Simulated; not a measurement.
# What ωB97 and PBE-QIDH cost for C3H7NSi

C3H7NSi has 12 atoms, and is taken here with a charge of +1 and with spin multiplicity 2. A run at the PBE-QIDH/cc-pVTZ level (252 basis functions) took 9.0 s, on 4 threads of an AMD EPYC 7B13 (Zen 3). Every run below took under five minutes.

Neighbour distances include: Si–C 1.89 Å, C–N 1.35 Å, C–C 1.20 to 1.45 Å, Si–H 1.48 to 1.49 Å. Single point, run with an electronic-structure code. Settings: cc-pVTZ (252 functions); unrestricted; scalar-relativistic. PBE-QIDH (9 frozen orbitals) took 9.0 s on 4 threads of an AMD EPYC 7B13 (Zen 3). Result: energy −462.62550 hartree.

Another geometry was used too. Neighbour distances include: Si–C 1.96 Å, C–N 1.35 Å, C–C 1.24 to 1.35 Å, Si–H 1.42 to 1.57 Å. The geometry need not be a minimum. Single point with forces, computed with an electronic-structure code. Settings: pcseg-2 (252 functions); unrestricted. ωB97 took 65 s on 4 threads of an AMD EPYC 7B13 (Zen 3). Result: energy −462.40532 hartree.

The PBE-QIDH/cc-pVTZ run was launched with `dft run in.yaml --threads 4 --pin off --events-out ev --progress --plain --max-ram 10444MiB`.

Each time is the wall time of a single run on a host shared with other jobs, which makes it rough. The times of the program are those of a development build of December 2026. Unless noted, its times include a search for a lower state from other starts. The results hold for the settings shown, and need not be converged.
